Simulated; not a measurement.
# The cost of calculations on Cr7Al9O24

The system is a periodic cell of composition Cr7Al9O24. A run at the r²SCAN level (120 atoms, 1×1×1 shifted k mesh) took 24 s, on one NVIDIA H100 GPU and 4 threads of an AMD EPYC 7R13 (Zen 3). Every run below took under a minute.

Cell: 120 atoms, space group P1, edges of 9.607, 9.607 and 13.321 Å, angles of 90°, 90° and 120°, 8.87 Å³ per atom. Single points with forces, populations and analysis of states, run with an electronic-structure code. Settings: a 1×1×1 shifted k mesh; spin-polarised; symmetry off. Each run used one NVIDIA H100 GPU and 4 threads of an AMD EPYC 7R13 (Zen 3).
- PBEsol (plane waves to 420 eV with PAW; also stress): 9.8 s; gap 0.29 eV, largest force 10.905 eV/Å, net moment 15.00 μB
- r²SCAN (plane waves to 500 eV with PAW): 24 s; gap 0.76 eV, largest force 11.949 eV/Å, net moment 15.00 μB

No cost ratio is given, since the runs differ in settings. The forces show that the atoms are well away from equilibrium.

The r²SCAN run was launched with `dft run in.yaml --threads 4 --pin off --max-ram 42750MiB --runs-dir r --events-out ev --progress --plain --backend cuda --devices 0, --max-vram 37GiB`.

Times are wall-clock times, each measured once on a shared host, where other jobs can slow it. Other jobs may have used the GPU too. The times of the program are those of a development build of December 2026. With spin, its times can include a search for a lower state. Gaps are read on the k mesh, which can miss the band edges. The 1×1×1 mesh is coarse, and a denser one would cost more. Results belong to these settings; their convergence is not shown here.
